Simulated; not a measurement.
# Timings for CH6AlFGeO: PBE, CCSD(T) and more

CH6AlFGeO has 11 atoms, and is taken here as neutral and with spin multiplicity 1. A run at the CCSD(T)/def2-TZVPP level (267 basis functions) needed 4.8 min, on 4 threads of an Arm Neoverse V2.

Neighbour distances include: Al–Ge 2.48 Å, Ge–C 2.02 Å, Al–F 1.67 Å, Al–O 1.96 Å. Single points, run with an electronic-structure code. Each run used 4 threads of an Arm Neoverse V2.

| Method | Basis | Energy (hartree) | Correlation energy (hartree) | HOMO–LUMO gap (eV) | Dipole (D) | Wall time | Notes |
| --- | --- | --- | --- | --- | --- | --- | --- |
| PBE-D4 | def2-TZVPP (267 functions) | −2535.71805 | – | 4.55 | 3.90 | 2.8 s | also forces |
| r²SCAN-D4 | def2-TZVPP (267 functions) | −2536.26402 | – | 5.27 | 4.00 | 6.0 s | also forces |
| PBE0-D4 | def2-TZVPP (267 functions) | −2535.80342 | – | 6.47 | – | 3.6 s |  |
| ωB97M-V | def2-TZVPP (267 functions) | −2536.19259 | – | 10.01 | 3.90 | 14 s | also forces |
| ωB97X-V | def2-TZVPP (267 functions) | −2536.10069 | – | 10.60 | – | 9.5 s |  |
| B2PLYP | def2-TZVPP (267 functions) | −2535.77529 | – | – | – | 7.0 s | 17 frozen orbitals |
| MP2 | def2-QZVPP (510 functions) | −2534.52342 | −1.33220 | – | – | 30 s | 17 frozen orbitals |
| CCSD(T) | def2-TZVPP (267 functions) | −2534.20471 | −1.07311 | – | – | 4.8 min | 17 frozen orbitals |

With matching settings and hardware, r²SCAN-D4/def2-TZVPP took about 2.2 times as long as PBE-D4/def2-TZVPP, and ωB97M-V/def2-TZVPP about 4.9 times. No ratio to PBE-D4/def2-TZVPP is drawn for the other higher levels, since the runs differ in settings.

The CCSD(T)/def2-TZVPP run was launched with `dft run in.yaml --threads 4 --pin off --events-out ev --progress --plain --max-ram 10444MiB`.

Times are wall-clock times, each measured once on a shared host, where other jobs can slow it. The program was a development build of December 2026, and later builds may differ in speed. Unless noted, its times include a search for a lower state from other starts. Results belong to these settings; their convergence is not shown here.
